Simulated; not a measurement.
# How long does B3LYP take for C2H9PSSi?

C2H9PSSi (SMILES CS[SiH](C)P) has 14 atoms, and is taken here as neutral and with spin multiplicity 1. A geometry optimisation at the B3LYP-D4/def2-SVP level (127 basis functions) needed 40 s, on 2 threads of an Arm Neoverse V1. Every run below took under a minute.

Neighbour distances at the start include: Si–S 2.14 Å, Si–P 2.20 Å, C–S 1.75 Å, Si–C 1.90 Å. Geometry optimisations, computed with an electronic-structure code.

| Method | Basis | Energy (hartree) | Dipole (D) | Wall time | Hardware | Notes |
| --- | --- | --- | --- | --- | --- | --- |
| PBE-D4 | STO-3G (46 functions) | −1097.51412 | 0.77 | 35 s | 1 thread, Arm Neoverse V1 | no search from other starts |
| B3LYP-D4 | def2-SVP (127 functions) | −1110.40114 | 1.44 | 40 s | 2 threads, Arm Neoverse V1 |  |

No cost ratio is given, since the runs differ in hardware and settings.

The B3LYP-D4/def2-SVP run was launched with `dft run input.yaml --threads 2 --pin off --max-ram 3072MiB --backend cpu --events-out ev --progress --plain --runs-dir out`.

Each time is the wall time of a single run on a host shared with other jobs, which makes it rough. The times of the program are those of a development build of December 2026. Unless noted, its times include a search for a lower state from other starts. The results hold for the settings shown, and need not be converged.
